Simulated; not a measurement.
# SiNHCl at 10 levels of theory: results, times and hardware

SiNHCl has 4 atoms, and is taken here with a charge of +1 and with spin multiplicity 3, which need not be its ground state. A run at the CCSDT(Q)/cc-pVDZ level (55 basis functions) took 17 s, on one NVIDIA H100 GPU and 2 threads of an AMD EPYC 7R13 (Zen 3). Every run below took under a minute.

Neighbour distances: Si–Cl 2.02 Å, Si–N 1.63 Å, Si–H 1.48 Å. Single points, run with an electronic-structure code. Settings: cc-pVDZ (55 functions); unrestricted.

| Method | Energy (hartree) | Correlation energy (hartree) | Wall time | Hardware | Notes |
| --- | --- | --- | --- | --- | --- |
| PBE | −804.21648 | – | 3.6 s | 1 thread, AMD EPYC 7R13 (Zen 3) |  |
| r²SCAN | −804.53281 | – | 6.5 s | 1 thread, AMD EPYC 7R13 (Zen 3) |  |
| HF | −803.11892 | – | 1.6 s | 1 thread, AMD EPYC 7R13 (Zen 3) |  |
| B3LYP | −804.65015 | – | 3.5 s | 1 thread, AMD EPYC 7R13 (Zen 3) |  |
| PBE0 | −804.28297 | – | 4.0 s | 1 thread, AMD EPYC 7R13 (Zen 3) |  |
| ωB97M-V | −804.56355 | – | 7.0 s | 1 thread, AMD EPYC 7R13 (Zen 3) |  |
| B2PLYP | −804.29893 | – | 2.0 s | 1 thread, AMD EPYC 7R13 (Zen 3) | 11 frozen orbitals |
| RPA@PBE | −803.62955 | −0.55496 | 7.5 s | 1 thread, AMD EPYC 7R13 (Zen 3) | 11 frozen orbitals |
| CCSD(T) | −803.46859 | −0.34967 | 7.0 s | 1 thread, AMD EPYC 7R13 (Zen 3) | 11 frozen orbitals |
| CCSDT(Q) | −803.47080 | −0.35188 | 17 s | 1 × NVIDIA H100 + 2 threads, AMD EPYC 7R13 (Zen 3) | 11 frozen orbitals |

No ratio to PBE is drawn for the higher levels, because of different hardware or searches for a lower state. CCSDT(Q) lies 2.21 millihartree below CCSD(T).

The CCSDT(Q) run was launched with `dft run in.yaml --threads 2 --pin off --events-out ev --progress --plain --max-ram 23808MiB --backend cuda --devices 0, --max-vram 18GiB`.

Each time is the wall time of a single run on a shared host, where other jobs can slow it. Other jobs may have used the GPU too. The program was a development build of December 2026, and later builds may differ in speed. Unless noted, its times include a search for a lower state from other starts. The results hold for the settings shown, and need not be converged.
